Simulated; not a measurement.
# The cost of calculations on SrAl15O24

The system is a supercell of composition SrAl15O24. A run at the HSE06 level (40 atoms, 1×1×1 shifted k mesh) took 43 s, on 8 threads of an Intel Xeon Platinum 8488C (Sapphire Rapids), building on an earlier run.

Cell: 40 atoms, edges of 5.181, 10.361 and 10.361 Å, angles of 55.3°, 8.76 Å³ per atom. Single points with forces, run with an electronic-structure code. Settings: a 1×1×1 shifted k mesh; spin-polarised; total moment held. Each run used 8 threads of an Intel Xeon Platinum 8488C (Sapphire Rapids).

| Method | Basis | Gap (eV) | Largest force (eV/Å) | Net moment (μB) | Wall time | Notes |
| --- | --- | --- | --- | --- | --- | --- |
| PBE | PAW (an earlier set), 550 eV | 0.18 | 0.031 | 1.00 | 4.1 s |  |
| r²SCAN | PAW (an earlier set), 500 eV | 0.29 | 0.276 | 1.00 | 7.3 s |  |
| HSE06 | PAW (an earlier set), 420 eV | 1.05 | 0.935 | 1.00 | 43 s | started from an earlier run; also populations, field gradients and analysis of states |

No ratio to PBE is drawn for r²SCAN or HSE06, since the runs differ in settings. At one k point in this cell, the results of HSE06 may be off.

The HSE06 run was launched with `dft run input.yaml --threads 8 --pin off --max-ram 18841MiB --backend cpu --events-out ev --progress --plain --runs-dir out`.

Each time is the wall time of a single run on a shared host, where other jobs can slow it. The times of the program are those of a development build of December 2026. With spin, its times can include a search for a lower state. Gaps lie between the cell's highest filled and lowest empty level on the k mesh. The 1×1×1 mesh is coarse, and a denser one would cost more. Results belong to these settings; their convergence is not shown here.
